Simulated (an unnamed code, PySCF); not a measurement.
# Timings for C3H7ClOSi: PBE and PBE0

C3H7ClOSi (SMILES CC(=O)[SiH](C)Cl) has 13 atoms, and is taken here as neutral and with spin multiplicity 1. An NMR calculation at the PBE0/pcSseg-1 level (151 basis functions) needed 40 s in PySCF, on 1 thread of an Arm Neoverse N1.

Neighbour distances include: Si–Cl 2.03 Å, Si–C 1.90 to 1.94 Å, C–O 1.21 Å, C–C 1.50 Å. NMR calculation with field gradients and fields on a grid, computed with PySCF 2.14.0 (with in-house routines). Settings: pcSseg-1 (151 functions); density fitting. PBE0 took 40 s on 1 thread of an Arm Neoverse N1. Result: mean C shielding 92.1 ppm, mean H shielding 29.71 ppm, HOMO–LUMO gap 5.70 eV.

Neighbour distances at the start include: Si–Cl 2.04 Å, Si–C 1.80 to 1.93 Å, C–O 1.21 Å, C–C 1.43 Å. Geometry optimisation, computed with the unnamed code. Settings: 6-31G (76 functions); no search from other starts; PBE. Result: energy −942.78562 hartree, dipole 0.89 D.

Each time is the wall time of a single run on a shared host, where other jobs can slow it. The unnamed code was a development build of December 2026. Results belong to these settings; their convergence is not shown here.
